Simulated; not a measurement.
# VSF3: results and run times by method

VSF3 has 5 atoms, and is taken here as neutral and with spin multiplicity 3, which need not be its ground state. A run at the PBE0-D4/def2-TZVP level (175 basis functions) finished in 29 s, on 4 threads of an Arm Neoverse V1. Every run below took under a minute.

Neighbour distances: V–S 2.00 Å, V–F 1.70 Å. Single points, run with an electronic-structure code. Settings: def2-TZVP (175 functions); unrestricted; no search from other starts. Each one ran with 4 threads of an Arm Neoverse V1.

| Method | Energy (hartree) | Wall time | Notes |
| --- | --- | --- | --- |
| PBE-D4 | −1641.35435 | 7.5 s | started from an earlier run |
| r²SCAN-D4 | −1641.84533 | 20 s | started from an earlier run |
| PBE0-D4 | −1641.36222 | 29 s |  |

No ratio to PBE-D4 is drawn for r²SCAN-D4 or PBE0-D4, because of different settings or a start from an earlier run.

The PBE0-D4 run was launched with `dft run in.yaml --threads 4 --pin off --events-out ev --progress --plain --max-ram 3916MiB`.

Each time is the wall time of a single run on a shared host, where other jobs can slow it. The program was a development build of December 2026, and later builds may differ in speed. The results hold for the settings shown, and need not be converged.
